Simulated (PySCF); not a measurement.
# What revPBE and PBE0 cost for C5H7F3O

C5H7F3O (SMILES C=CC(C)(F)OC(F)F) has 16 atoms, and is taken here as neutral and with spin multiplicity 1. An NMR calculation at the PBE0/pcSseg-1 level (188 basis functions) took 42 s in PySCF, on 1 thread of an Arm Neoverse N1.

Neighbour distances: C–F 1.34 to 1.39 Å, C–O 1.35 to 1.41 Å, C–C 1.32 to 1.52 Å, C–H 1.08 to 1.10 Å. NMR calculations, run with PySCF 2.14.0 (with in-house routines). Settings: pcSseg-1 (188 functions); density fitting. Each one ran with 1 thread of an Arm Neoverse N1.

| Method | Mean C shielding (ppm) | Mean H shielding (ppm) | HOMO–LUMO gap (eV) | Wall time | Notes |
| --- | --- | --- | --- | --- | --- |
| revPBE | 73.1 | 27.44 | 5.57 | 56 s |  |
| PBE0 | 76.6 | 27.37 | 7.78 | 42 s | also field gradients |

No cost ratio is given, since the runs differ in settings.

Times are wall-clock times, each measured once on a shared host, where other jobs can slow it. Results belong to these settings; their convergence is not shown here.
